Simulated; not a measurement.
# GaSiNHF at 3 levels of theory: results, times and hardware

GaSiNHF has 5 atoms, and is taken here as neutral and with spin multiplicity 1. A run at the CCSD(T)/def2-TZVP level (153 basis functions) finished in 66 s, on 1 thread of an Arm Neoverse V1. Every run below took under five minutes.

Neighbour distances: Ga–N 1.91 Å, Si–F 1.62 Å, Si–N 1.61 Å, Si–H 1.45 Å. Single points, run with an electronic-structure code. Each run used 1 thread of an Arm Neoverse V1.
- r²SCAN-D4 (def2-SVP, 83 functions; no search from other starts): 2.5 s; energy −2369.02610 hartree
- HF (STO-3G, 38 functions): 1.6 s; energy −2338.74522 hartree

No ratio is drawn from the two times, since the runs differ in settings.

Another geometry was used too. Neighbour distances: Ga–N 1.86 Å, Si–F 1.62 Å, Si–N 1.58 Å, Si–H 1.48 Å. Single point, computed with an electronic-structure code. Settings: def2-TZVP (153 functions). CCSD(T) (16 frozen orbitals) took 66 s on 1 thread of an Arm Neoverse V1. Result: energy −2367.59070 hartree, correlation energy −0.79646 hartree.

The CCSD(T)/def2-TZVP run was launched with `dft run input.yaml --threads 1 --pin off --max-ram 2610MiB --events-out events.jsonl --progress --plain --runs-dir runs`.

Times are wall-clock times, each measured once on a host shared with other jobs, which makes it rough. The program was a development build of December 2026, and later builds may differ in speed. Unless noted, its times include a search for a lower state from other starts. The results hold for the settings shown, and need not be converged.
